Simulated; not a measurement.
# What r²SCAN and CCSD(T) cost for C5H9FS2

C5H9FS2 (SMILES CC1CC(F)SCS1) has 17 atoms, and is taken here as neutral and with spin multiplicity 1. A run at the CCSD(T)/def2-SVP level (165 basis functions) took 75 s, on 4 threads of an Arm Neoverse V1. Every run below took under five minutes.

Neighbour distances: C–S 1.82 to 1.85 Å, C–F 1.40 Å, C–C 1.53 to 1.54 Å, C–H 1.11 Å. Single points, run with an electronic-structure code. Each one ran with 4 threads of an Arm Neoverse V1.
- MP2 (def2-TZVPP, 396 functions; 16 frozen orbitals): 17 s; energy −1090.65948 hartree, correlation energy −1.45545 hartree
- CCSD(T) (def2-SVP, 165 functions; 16 frozen orbitals): 75 s; energy −1089.85683 hartree, correlation energy −1.26904 hartree

No ratio is drawn from the two times, since the runs differ in settings.

Another geometry was used too. Neighbour distances: C–S 1.81 to 1.84 Å, C–F 1.36 Å, C–C 1.52 Å, C–H 1.09 to 1.10 Å. Single point, computed with an electronic-structure code. Settings: def2-SVP (165 functions); no search from other starts. r²SCAN-D4 took 3.0 s on 4 threads of an Arm Neoverse V1. Result: energy −1091.49065 hartree.

The CCSD(T)/def2-SVP run was launched with `dft run input.yaml --threads 4 --pin off --max-ram 7830MiB --events-out events.jsonl --progress --plain --runs-dir runs`.

Times are wall-clock times, each measured once on a shared host, where other jobs can slow it. The program was a development build of December 2026, and later builds may differ in speed. Unless noted, its times include a search for a lower state from other starts. Results belong to these settings; their convergence is not shown here.
